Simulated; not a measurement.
# The cost of calculations on C2HGeSi

C2HGeSi (SMILES [Si]1[C]2=[Ge][CH]12) has 5 atoms, and is taken here as neutral and with spin multiplicity 2. A run at the r²SCAN-D4/def2-SVP level (83 basis functions) needed 2.9 s, on 1 thread of an Intel Xeon 6975P-C (Granite Rapids).

Neighbour distances: Ge–C 1.93 to 1.95 Å, Si–C 1.83 to 2.01 Å, C–C 1.51 Å, C–H 1.08 Å. Single points, computed with an electronic-structure code. Settings: unrestricted. Hardware for each run: 1 thread of an Intel Xeon 6975P-C (Granite Rapids).

| Method | Basis | Energy (hartree) | Wall time | Notes |
| --- | --- | --- | --- | --- |
| r²SCAN-D4 | def2-SVP (83 functions) | −2442.65225 | 2.9 s | no search from other starts |
| HF | STO-3G (38 functions) | −2412.53399 | 0.60 s |  |

No cost ratio is given, since the runs differ in settings.

The r²SCAN-D4/def2-SVP run was launched with `dft run input.yaml --threads 1 --pin off --max-ram 2610MiB --events-out events.jsonl --progress --plain --runs-dir runs`.

Each time is the wall time of a single run on a host shared with other jobs, which makes it rough. The times of the program are those of a development build of December 2026. Unless noted, its times include a search for a lower state from other starts. The results hold for the settings shown, and need not be converged.
